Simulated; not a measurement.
# Si2N2H7Br at 3 levels of theory: results, times and hardware

Si2N2H7Br (SMILES N[SiH](Br)N[SiH3]) has 12 atoms, and is taken here as neutral and with spin multiplicity 1. A run at the CCSD(T)/def2-SVP level (131 basis functions) took 24 s, on 2 threads of an Intel Xeon at 2.7 GHz. Every run below took under a minute.

Neighbour distances: Si–Br 2.26 Å, Si–N 1.71 to 1.75 Å, Si–H 1.49 to 1.50 Å, N–H 1.01 to 1.02 Å. Single points, computed with an electronic-structure code. Each one ran with 2 threads of an Intel Xeon at 2.7 GHz.

| Method | Basis | Energy (hartree) | Correlation energy (hartree) | Wall time | Notes |
| --- | --- | --- | --- | --- | --- |
| MP2 | def2-TZVPP (292 functions) | −3264.42752 | −0.94934 | 12 s | 21 frozen orbitals |
| CCSD(T) | def2-SVP (131 functions) | −3263.64824 | −0.83615 | 24 s | 21 frozen orbitals |

No cost ratio is given, since the runs differ in settings.

Another geometry was used too. Neighbour distances: Si–Br 2.22 Å, Si–N 1.71 to 1.74 Å, Si–H 1.45 to 1.46 Å, N–H 1.01 Å. Single point, computed with an electronic-structure code. Settings: def2-SVP (131 functions); no search from other starts. r²SCAN-D4 took 2.5 s on 2 threads of an Intel Xeon at 2.7 GHz. Result: energy −3266.27677 hartree, HOMO–LUMO gap 6.58 eV.

The CCSD(T)/def2-SVP run was launched with `dft run input.yaml --threads 2 --pin off --max-ram 5220MiB --events-out events.jsonl --progress --plain --runs-dir runs`.

Each time is the wall time of a single run on a host shared with other jobs, which makes it rough. The program was a development build of December 2026, and later builds may differ in speed. Unless noted, its times include a search for a lower state from other starts. The results hold for the settings shown, and need not be converged.
